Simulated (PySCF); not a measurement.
# C7H9F3O2: results and run times by method

C7H9F3O2 (SMILES COC1C=COCC1C(F)(F)F) has 21 atoms, and is taken here as neutral and with spin multiplicity 1. An NMR calculation at the PBE0/pcSseg-1 level (249 basis functions) needed 54 s in PySCF, on 1 thread of an Arm Neoverse V1.

Neighbour distances: C–F 1.33 to 1.35 Å, C–O 1.35 to 1.41 Å, C–C 1.33 to 1.55 Å, C–H 1.07 to 1.10 Å. NMR calculation, computed with PySCF 2.14.0 (with in-house routines). Settings: pcSseg-1 (249 functions); density fitting. PBE0 took 54 s on 1 thread of an Arm Neoverse V1. Result: mean C shielding 96.8 ppm, mean H shielding 27.59 ppm, HOMO–LUMO gap 7.34 eV.

Another geometry was used too. Neighbour distances: C–F 1.33 to 1.35 Å, C–O 1.36 to 1.41 Å, C–C 1.33 to 1.55 Å, C–H 1.08 to 1.11 Å. NMR calculation, computed with PySCF 2.14.0 (with in-house routines). Settings: pcSseg-1 (249 functions); density fitting; continuum solvent, tetrahydrofuran. LDA took 29 s on 1 thread of an Arm Neoverse V1. Result: mean C shielding 87.5 ppm, mean H shielding 26.62 ppm, HOMO–LUMO gap 4.86 eV.

Times are wall-clock times, each measured once on a shared host, where other jobs can slow it. Results belong to these settings; their convergence is not shown here.
